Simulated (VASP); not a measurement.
# How long does r²SCAN take for S?

The system is a crystal of composition S. A run at the r²SCAN level (3 atoms, 6×6×4 k mesh) needed 89 s in VASP, with 1 MPI rank on an Intel Xeon Platinum 8375C (Ice Lake).

Cell: 3 atoms, space group P3_121, edges of 4.419, 4.419 and 5.013 Å, angles of 90°, 90° and 120°, 28.26 Å³ per atom. Single points with forces and stress, run with VASP 6.6.1. Settings: plane waves to 520 eV with PAW (S); a 6×6×4 k mesh; no spin polarisation. Each one ran with 1 MPI rank on an Intel Xeon Platinum 8375C (Ice Lake).

| Method | Gap (eV) | Pressure (GPa) | Largest force (eV/Å) | Wall time |
| --- | --- | --- | --- | --- |
| PBEsol | 0.94 | −12.7 | 2.658 | 37 s |
| r²SCAN | 1.18 | −12.3 | 2.840 | 89 s |

No cost ratio is given, because of possibly different loads on the hosts. From PBEsol to r²SCAN the gap goes from 0.94 to 1.18 eV. The forces show that the atoms are well away from equilibrium. The time of r²SCAN includes a first step with PBE, which took 18 s.

Starting cell: 3 atoms, space group P3_121, edges of 3.967, 3.967 and 4.511 Å, angles of 90°, 90° and 120°, 20.49 Å³ per atom. Relaxation of cell and atoms, run with VASP 6.6.1. Settings: plane waves to 600 eV with PAW (S); a 7×7×6 k mesh; no spin polarisation. r²SCAN took 54 min with 1 MPI rank on an Intel Xeon 6975P-C (Granite Rapids). Result: relaxed volume 27.11 Å³/atom, gap 2.52 eV.

The time of r²SCAN includes a first step with PBE, which took 16 s.

Each step of the r²SCAN (single point) run was launched with `mpirun -np 1 vasp_std > vasp.out`.

Each time is the wall time of a single run on a host shared with other jobs, which makes it rough. Gaps are read on the k mesh, which can miss the band edges. Results belong to these settings; their convergence is not shown here.
